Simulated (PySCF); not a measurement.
# How long does PBE0 take for C3H12AlOSi?

C3H12AlOSi (SMILES C[Si](C)(C)[O][AlH3-]) has 18 atoms, and is taken here with a charge of −1 and with spin multiplicity 1. An NMR calculation at the PBE0/pcSseg-1 level (176 basis functions) finished in 26 s in PySCF, on 1 thread of an Intel Xeon at 2.8 GHz. Every run below took under a minute.

Neighbour distances include: Si–O 1.59 Å, Al–O 1.76 Å, Si–C 1.92 Å, Al–H 1.61 Å. NMR calculations, run with PySCF 2.14.0 (with in-house routines). Settings: density fitting.
- PBE0 (pcSseg-1, 176 functions; also field gradients): 26 s on 1 thread of an Intel Xeon at 2.8 GHz; mean C shielding 183.6 ppm, mean H shielding 30.90 ppm, HOMO–LUMO gap 6.64 eV
- ωB97X (pcseg-1, 152 functions; also fields on a grid): 29 s on 1 thread of an Arm Neoverse V1; mean C shielding 194.8 ppm, mean H shielding 31.16 ppm, HOMO–LUMO gap 10.86 eV

No ratio is drawn from the two times, since the runs differ in hardware and settings.

Times are wall-clock times, each measured once on a host shared with other jobs, which makes it rough. Results belong to these settings; their convergence is not shown here.
